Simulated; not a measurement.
# CH5AlOS: results and run times by method

CH5AlOS (SMILES C=[S+][AlH2-][OH]) has 9 atoms, and is taken here as neutral and with spin multiplicity 1. A run at the r²SCAN-D4/def2-SVP level (89 basis functions) took 8.8 s, on 1 thread of an Intel Xeon at 2.5 GHz (Skylake/Cascade Lake). Every run below took under ten seconds.

Neighbour distances include: Al–S 2.50 Å, C–S 1.61 Å, Al–O 1.65 Å, Al–H 1.54 to 1.56 Å. Single points, run with an electronic-structure code. Hardware for each run: 1 thread of an Intel Xeon at 2.5 GHz (Skylake/Cascade Lake).

| Method | Basis | Energy (hartree) | Wall time | Notes |
| --- | --- | --- | --- | --- |
| r²SCAN-D4 | def2-SVP (89 functions) | −756.54991 | 8.8 s | no search from other starts |
| HF | STO-3G (33 functions) | −746.27230 | 1.2 s |  |

No cost ratio is given, since the runs differ in settings. A busy host probably lengthened the run of r²SCAN-D4/def2-SVP.

The r²SCAN-D4/def2-SVP run was launched with `dft run input.yaml --threads 1 --pin off --max-ram 2610MiB --events-out events.jsonl --progress --plain --runs-dir runs`.

Each time is the wall time of a single run on a host shared with other jobs, which makes it rough. The program was a development build of December 2026, and later builds may differ in speed. Unless noted, its times include a search for a lower state from other starts. Results belong to these settings; their convergence is not shown here.
